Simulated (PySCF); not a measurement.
Timings for C4H11NOSi: OLYP and PBE0

C4H11NOSi (SMILES C=C(C)O[SiH2]NC) has 18 atoms, and is taken here as neutral and with spin multiplicity 1. An NMR calculation at the PBE0/pcSseg-1 level (181 basis functions) finished in 26 s in PySCF, on 1 thread of an Arm Neoverse V2. Every run below took under a minute.

Neighbour distances include: Si–O 1.63 Å, Si–N 1.71 Å, C–O 1.35 Å, C–N 1.44 Å. NMR calculations with field gradients, run with PySCF 2.14.0 (with in-house routines). Settings: pcSseg-1 (181 functions); density fitting.

Method  Mean C shielding (ppm)  Mean H shielding (ppm)  HOMO–LUMO gap (eV)  Wall time  Hardware
OLYP    109.3                   28.78                   5.20                37 s       1 thread, Arm Neoverse V1
PBE0    109.8                   28.78                   7.29                26 s       1 thread, Arm Neoverse V2

No ratio is drawn from the two times, since the runs differ in hardware and settings.

Each time is the wall time of a single run on a shared host, where other jobs can slow it. The results hold for the settings shown, and need not be converged.
